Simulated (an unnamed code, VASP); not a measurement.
Ga2SeS: results and run times by method

The system is a crystal of composition Ga2SeS. A relaxation of cell and atoms at the r²SCAN+rVV10 level (8 atoms, 4×4×4 k mesh) took 83 min in VASP, with 1 MPI rank on an Intel Xeon.

Starting cell: 8 atoms, space group Cmcm, edges of 5.290, 5.290 and 6.363 Å, angles of 90°, 90° and 78.9°, 21.84 Å³ per atom. Relaxation of cell and atoms, run with VASP 6.6.1. Settings: plane waves to 550 eV with PAW (Ga_d, S, Se); a 4×4×4 k mesh; no spin polarisation. r²SCAN+rVV10 took 83 min with 1 MPI rank on an Intel Xeon. Result: relaxed volume 22.91 Å³/atom, no gap.

The time of r²SCAN+rVV10 includes a first relaxation with PBE, which took 25 min.

Starting cell: 8 atoms, space group Cmcm, edges of 5.982, 5.982 and 5.604 Å, angles of 90°, 90° and 77.5°, 24.47 Å³ per atom. Relaxation of cell and atoms, computed with the unnamed code. Settings: plane waves to 420 eV with PAW; a 4×4×4 k mesh; no spin polarisation; PBEsol. Result: relaxed volume 22.79 Å³/atom, no gap.

Each step of the r²SCAN+rVV10 run was launched with:
    mpirun -np 1 vasp_std > vasp.out

Times are wall-clock times, each measured once on a shared host, where other jobs can slow it. The unnamed code was a development build of December 2026. The results hold for the settings shown, and need not be converged.
